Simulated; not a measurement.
# What r²SCAN and CCSD(T) cost for GaBNH3

GaBNH3 (SMILES B=[N][GaH2]) has 6 atoms, and is taken here as neutral and with spin multiplicity 1. A run at the CCSD(T)/def2-TZVPP level (152 basis functions) needed 59 s, on 1 thread of an Intel Xeon at 2.5 GHz (Skylake/Cascade Lake). Every run below took under a minute.

Neighbour distances: Ga–N 1.84 Å, B–N 1.26 Å, Ga–H 1.57 Å, B–H 1.17 Å. Single points, run with an electronic-structure code. Hardware for each run: 1 thread of an Intel Xeon at 2.5 GHz (Skylake/Cascade Lake).

| Method | Basis | Energy (hartree) | Correlation energy (hartree) | HOMO–LUMO gap (eV) | Dipole (D) | Wall time | Notes |
| --- | --- | --- | --- | --- | --- | --- | --- |
| PBE0 | def2-TZVPD (155 functions) | −2005.93864 | – | 6.29 | 0.38 | 8.7 s | also forces |
| CCSD(T) | def2-TZVPP (152 functions) | −2004.73593 | −0.55831 | – | – | 59 s | 11 frozen orbitals |

No ratio is drawn from the two times, since the runs differ in settings.

Another geometry was used too. Neighbour distances: Ga–N 1.82 Å, B–N 1.26 Å, Ga–H 1.56 Å, B–H 1.14 Å. Single point, run with an electronic-structure code. Settings: def2-SVP (75 functions); no search from other starts. r²SCAN-D4 took 2.8 s on 1 thread of an Intel Xeon at 2.5 GHz (Skylake/Cascade Lake). Result: energy −2005.90105 hartree, HOMO–LUMO gap 4.79 eV.

The CCSD(T)/def2-TZVPP run was launched with `dft run input.yaml --threads 1 --pin off --max-ram 2610MiB --events-out events.jsonl --progress --plain --runs-dir runs`.

Times are wall-clock times, each measured once on a host shared with other jobs, which makes it rough. The program was a development build of December 2026, and later builds may differ in speed. Unless noted, its times include a search for a lower state from other starts. Results belong to these settings; their convergence is not shown here.
